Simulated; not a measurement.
# C8H4: results and run times by method

C8H4 (SMILES C#CC#CC=CC#C) has 12 atoms, and is taken here as neutral and with spin multiplicity 1. A run at the CCSD(T)/def2-SVP level (132 basis functions) finished in 15 s, on 4 threads of an Arm Neoverse V2. Every run below took under a minute.

Neighbour distances: C–C 1.20 to 1.41 Å, C–H 1.06 to 1.09 Å. Single points, run with an electronic-structure code. Settings: def2-TZVPP. Hardware for each run: 4 threads of an Arm Neoverse N1.

| Method | Energy (hartree) | Wall time | Notes |
| --- | --- | --- | --- |
| LDA | −304.31441 | 3.0 s |  |
| PBE-D4 | −306.76883 | 5.0 s |  |
| r²SCAN-D4 | −306.97092 | 8.5 s |  |
| B3LYP-D4 | −307.18129 | 6.5 s |  |
| PBE0-D4 | −306.77629 | 6.0 s |  |
| ωB97M-V | −307.03441 | 18 s |  |
| B2PLYP | −306.89279 | 16 s | 8 frozen orbitals |

With matching settings and hardware, r²SCAN-D4 took about 1.7 times as long as PBE-D4, ωB97M-V about 3.7 times and B2PLYP about 3.3 times.

Another geometry was used too. Neighbour distances: C–C 1.23 to 1.41 Å, C–H 1.08 to 1.10 Å. Single points, computed with an electronic-structure code. Hardware for each run: 4 threads of an Arm Neoverse V2.

| Method | Basis | Energy (hartree) | Correlation energy (hartree) | Wall time | Notes |
| --- | --- | --- | --- | --- | --- |
| MP2 | def2-TZVPP | −306.37712 | −1.21775 | 6.0 s | 8 frozen orbitals |
| CCSD(T) | def2-SVP (132 functions) | −305.92149 | −1.09912 | 15 s | 8 frozen orbitals |

No cost ratio is given, since the runs differ in settings.

The CCSD(T)/def2-SVP run was launched with `dft run input.yaml --threads 4 --pin off --max-ram 7830MiB --events-out events.jsonl --progress --plain --runs-dir runs`.

Times are wall-clock times, each measured once on a host shared with other jobs, which makes it rough. The program was a development build of December 2026, and later builds may differ in speed. Unless noted, its times include a search for a lower state from other starts. The results hold for the settings shown, and need not be converged.
